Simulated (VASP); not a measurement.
# ZrCoBi: results and run times by method

The system is a crystal of composition ZrCoBi. A relaxation of cell and atoms at the r²SCAN level (3 atoms, 8×8×8 k mesh) finished in 11 min in VASP, with 1 MPI rank on an AMD EPYC 7R13 (Zen 3).

Starting cell: 3 atoms, space group F-43m, edges of 4.376 Å, angles of 60°, 19.75 Å³ per atom. Relaxations of cell and atoms, run with VASP 6.6.1. Settings: an 8×8×8 k mesh; no spin polarisation.
- PBE (plane waves to 600 eV with PAW (Bi_d, Co, Zr_sv)): 1.9 min with 1 MPI rank on an Intel Xeon Platinum 8375C (Ice Lake); relaxed volume 20.08 Å³/atom, gap 0.99 eV
- r²SCAN (plane waves to 660 eV with PAW (Bi_d, Co, Zr_sv)): 11 min with 1 MPI rank on an AMD EPYC 7R13 (Zen 3); relaxed volume 19.72 Å³/atom, gap 1.13 eV

No cost ratio is given, since the runs differ in hardware and settings. The time of r²SCAN includes a first relaxation with PBE, which took 1.9 min. A busy host probably lengthened the run of r²SCAN.

Each step of the r²SCAN run was launched with `mpirun -np 1 vasp_std > vasp.out`.

Times are wall-clock times, each measured once on a host shared with other jobs, which makes it rough. Gaps are read on the k mesh, which can miss the band edges. Results belong to these settings; their convergence is not shown here.
